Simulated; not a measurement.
# How long does CCSDT(Q) take for TiF2?

TiF2 has 3 atoms, and is taken here with a charge of +1 and with spin multiplicity 4, which need not be its ground state. A run at the CCSDT(Q)/def2-SVP level (59 basis functions) took 1.7 min, on one NVIDIA H100 GPU and 2 threads of an AMD EPYC 7R13 (Zen 3). Every run below took under five minutes.

Neighbour distances: Ti–F 2.02 Å. Single points, computed with an electronic-structure code. Settings: def2-SVP (59 functions).

| Method | Energy (hartree) | Correlation energy (hartree) | Wall time | Hardware | Notes |
| --- | --- | --- | --- | --- | --- |
| PBE | −1048.09736 | – | 52 s | 1 thread, AMD EPYC 7R13 (Zen 3) | unrestricted |
| r²SCAN | −1048.39599 | – | 2.5 min | 1 thread, AMD EPYC 7R13 (Zen 3) | unrestricted; also forces |
| HF | −1046.74810 | – | 14 s | 1 thread, AMD EPYC 7R13 (Zen 3) | unrestricted |
| B3LYP | −1048.51527 | – | 25 s | 1 thread, AMD EPYC 7R13 (Zen 3) | unrestricted |
| CAM-B3LYP | −1048.47088 | – | 16 s | 1 thread, AMD EPYC 7R13 (Zen 3) | unrestricted |
| PBE0 | −1048.10787 | – | 34 s | 1 thread, AMD EPYC 7R13 (Zen 3) | unrestricted; also forces |
| B2PLYP | −1048.09886 | – | 49 s | 1 thread, AMD EPYC 7R13 (Zen 3) | 11 frozen orbitals; unrestricted |
| RPA@PBE | −1047.37322 | −0.74194 | 63 s | 1 thread, AMD EPYC 7R13 (Zen 3) | 11 frozen orbitals; unrestricted |
| CCSD(T) | −1047.12608 | −0.38448 | 2.6 min | 1 thread, AMD EPYC 7R13 (Zen 3) | 11 frozen orbitals; restricted open-shell; also forces |
| CCSDT(Q) | −1047.13222 | −0.38411 | 1.7 min | 1 × NVIDIA H100 + 2 threads, AMD EPYC 7R13 (Zen 3) | 11 frozen orbitals; unrestricted |

No ratio to PBE is drawn for the higher levels, because of different hardware or settings or searches for a lower state. The T1 diagnostic reaches 0.058, so coupled cluster is less dependable here than usual.

The CCSDT(Q) run was launched with `dft run in.yaml --threads 2 --pin off --events-out ev --progress --plain --max-ram 16896MiB --backend cuda --devices 0, --max-vram 18GiB`.

Times are wall-clock times, each measured once on a shared host, where other jobs can slow it. Other jobs may have used the GPU too. The program was a development build of December 2026, and later builds may differ in speed. Unless noted, its times include a search for a lower state from other starts. Results belong to these settings; their convergence is not shown here.
